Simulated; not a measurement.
# Timings for C4H8K: HF and r²SCAN

C4H8K has 13 atoms, and is taken here with a charge of +1 and with spin multiplicity 1. A run at the r²SCAN-D4/def2-SVP level (120 basis functions) needed 3.3 s, on 2 threads of an Arm Neoverse V1.

Neighbour distances: K–C 2.91 to 2.93 Å, C–C 1.34 to 1.50 Å, C–H 1.09 Å. Single points, computed with an electronic-structure code. Each one ran with 2 threads of an Arm Neoverse V1.
- r²SCAN-D4 (def2-SVP, 120 functions; no search from other starts): 3.3 s; energy −756.65711 hartree
- HF (STO-3G, 41 functions): 0.22 s; energy −747.28048 hartree

No ratio is drawn from the two times, since the runs differ in settings.

The r²SCAN-D4/def2-SVP run was launched with `dft run input.yaml --threads 2 --pin off --max-ram 4350MiB --events-out events.jsonl --progress --plain --runs-dir runs`.

Each time is the wall time of a single run on a shared host, where other jobs can slow it. The times of the program are those of a development build of December 2026. Unless noted, its times include a search for a lower state from other starts. The results hold for the settings shown, and need not be converged.
